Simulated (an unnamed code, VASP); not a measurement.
# Timings for Rb2SnF4: PBEsol and r²SCAN

The system is a crystal of composition Rb2SnF4. A relaxation of cell and atoms at the r²SCAN+rVV10 level (7 atoms, 6×6×6 k mesh) took 5.7 min in the unnamed code, on 4 threads of an Intel Xeon at 2.5 GHz (Skylake/Cascade Lake).

Starting cell: 7 atoms, space group I-4, edges of 7.711 Å, angles of 134.6°, 134.6° and 66.1°, 32.67 Å³ per atom. Relaxation of cell and atoms, run with the unnamed code. Further output: fields on a grid. Settings: plane waves to 500 eV with PAW; a 6×6×6 k mesh; no spin polarisation. r²SCAN+rVV10 took 5.7 min on 4 threads of an Intel Xeon at 2.5 GHz (Skylake/Cascade Lake). Result: relaxed volume 32.19 Å³/atom, gap 3.37 eV.

The cell is the same as at the start above. Single point with forces and stress, computed with VASP 6.6.1. Settings: plane waves to 600 eV with PAW (F, Rb_sv, Sn_d); a 6×6×6 k mesh; no spin polarisation; PBEsol. Result: gap 3.24 eV, pressure 0.0 GPa, largest force 0.021 eV/Å.

The r²SCAN+rVV10 run was launched with `dft run input.yaml --threads 4 --pin off --max-ram 4608MiB --backend cpu --events-out ev --progress --plain --runs-dir out`.

Each time is the wall time of a single run on a host shared with other jobs, which makes it rough. The times of the unnamed code are those of a development build of December 2026. Gaps are read on the k mesh, which can miss the band edges. Results belong to these settings; their convergence is not shown here.
